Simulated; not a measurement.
# Timings for C4H9AlO2: PBE, CCSD(T) and more

C4H9AlO2 has 16 atoms, and is taken here as neutral and with spin multiplicity 1. A run at the CCSD(T)/def2-TZVPP level (354 basis functions) finished in 8.5 s, on one NVIDIA H100 GPU and 4 threads of an AMD EPYC 7R13 (Zen 3).

Neighbour distances include: Al–O 1.92 Å, Al–C 1.95 to 2.25 Å, C–O 1.27 Å, C–C 1.48 Å. The geometry need not be a minimum. Single points, computed with an electronic-structure code.

| Method | Basis | Energy (hartree) | Correlation energy (hartree) | HOMO–LUMO gap (eV) | Wall time | Hardware | Notes |
| --- | --- | --- | --- | --- | --- | --- | --- |
| BLYP-D4 | def2-TZVPP (354 functions) | −550.89602 | – | – | 1.6 s | 1 × NVIDIA H100 + 4 threads, AMD EPYC 7R13 (Zen 3) |  |
| PBE-D4 | def2-TZVPP (354 functions) | −550.47359 | – | – | 1.8 s | 1 × NVIDIA H100 + 4 threads, AMD EPYC 7R13 (Zen 3) |  |
| B97M-V | def2-TZVPP (354 functions) | −550.88221 | – | – | 2.9 s | 1 × NVIDIA H100 + 4 threads, AMD EPYC 7R13 (Zen 3) |  |
| r²SCAN-D4 | def2-TZVPP (354 functions) | −550.78800 | – | – | 2.0 s | 1 × NVIDIA H100 + 4 threads, AMD EPYC 7R13 (Zen 3) |  |
| HF | STO-3G (48 functions) | −541.71242 | – | – | 0.26 s | 4 threads, AMD EPYC 7R13 (Zen 3) |  |
| B3LYP-D4 | def2-TZVPP (354 functions) | −551.02714 | – | – | 2.0 s | 1 × NVIDIA H100 + 4 threads, AMD EPYC 7R13 (Zen 3) |  |
| PBE0-D4 | def2-TZVPP (354 functions) | −550.51814 | – | 7.04 | 3.4 s | 1 × NVIDIA H100 + 4 threads, AMD EPYC 7R13 (Zen 3) |  |
| ωB97M-V | def2-TZVPP (354 functions) | −550.83694 | – | – | 3.5 s | 1 × NVIDIA H100 + 4 threads, AMD EPYC 7R13 (Zen 3) |  |
| B2PLYP | def2-TZVPP (354 functions) | −550.61741 | – | – | 2.8 s | 1 × NVIDIA H100 + 4 threads, AMD EPYC 7R13 (Zen 3) | 11 frozen orbitals |
| MP2 | def2-QZVPP (682 functions) | −549.94782 | −1.31027 | – | 4.4 s | 1 × NVIDIA H100 + 4 threads, AMD EPYC 7R13 (Zen 3) | 11 frozen orbitals |
| RPA@PBE | def2-TZVPP (354 functions) | −550.51915 | −1.98291 | – | 5.5 s | 1 × NVIDIA H100 + 4 threads, AMD EPYC 7R13 (Zen 3) | 11 frozen orbitals |
| CCSD(T) | def2-TZVPP (354 functions) | −549.93725 | −1.32134 | – | 8.5 s | 1 × NVIDIA H100 + 4 threads, AMD EPYC 7R13 (Zen 3) | 11 frozen orbitals |

No ratio to PBE-D4/def2-TZVPP is drawn for the higher levels, because of different settings or a GPU on a shared host.

The CCSD(T)/def2-TZVPP run was launched with `dft run in.yaml --threads 4 --pin off --events-out ev --progress --plain --max-ram 46080MiB --backend cuda --devices 0, --max-vram 37GiB`.

Each time is the wall time of a single run on a shared host, where other jobs can slow it. Other jobs may have used the GPU too. The program was a development build of December 2026, and later builds may differ in speed. Unless noted, its times include a search for a lower state from other starts. The results hold for the settings shown, and need not be converged.
